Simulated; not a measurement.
# Timings for SnSi2H2F: PBE0, CCSD(T) and more

SnSi2H2F (SMILES F[SiH]1[SiH]=[Sn+]1) has 6 atoms, and is taken here with a charge of +1 and with spin multiplicity 1. A run at the CCSD(T)/def2-SVP level (86 basis functions) needed 17 s, on 1 thread of an AMD EPYC (Zen 3). Every run below took under a minute.

Neighbour distances: Sn–Si 2.60 to 3.03 Å, Si–Si 2.20 Å, Si–F 1.69 Å, Si–H 1.48 to 1.49 Å. Single points, computed with an electronic-structure code. Settings: core potential. Each run used 1 thread of an AMD EPYC (Zen 3).
- PBE0 (def2-TZVPD, 200 functions; also forces): 29 s; energy −893.81779 hartree, HOMO–LUMO gap 3.63 eV
- MP2 (def2-TZVPP, 193 functions; 15 frozen orbitals): 22 s; energy −892.40990 hartree, correlation energy −0.76407 hartree
- CCSD(T) (def2-SVP, 86 functions; 15 frozen orbitals): 17 s; energy −891.80663 hartree, correlation energy −0.50094 hartree

No ratio to PBE0/def2-TZVPD is drawn for MP2/def2-TZVPP or CCSD(T)/def2-SVP, since the runs differ in settings.

The CCSD(T)/def2-SVP run was launched with `dft run input.yaml --threads 1 --pin off --max-ram 2610MiB --events-out events.jsonl --progress --plain --runs-dir runs`.

Each time is the wall time of a single run on a shared host, where other jobs can slow it. The program was a development build of December 2026, and later builds may differ in speed. Unless noted, its times include a search for a lower state from other starts. Results belong to these settings; their convergence is not shown here.
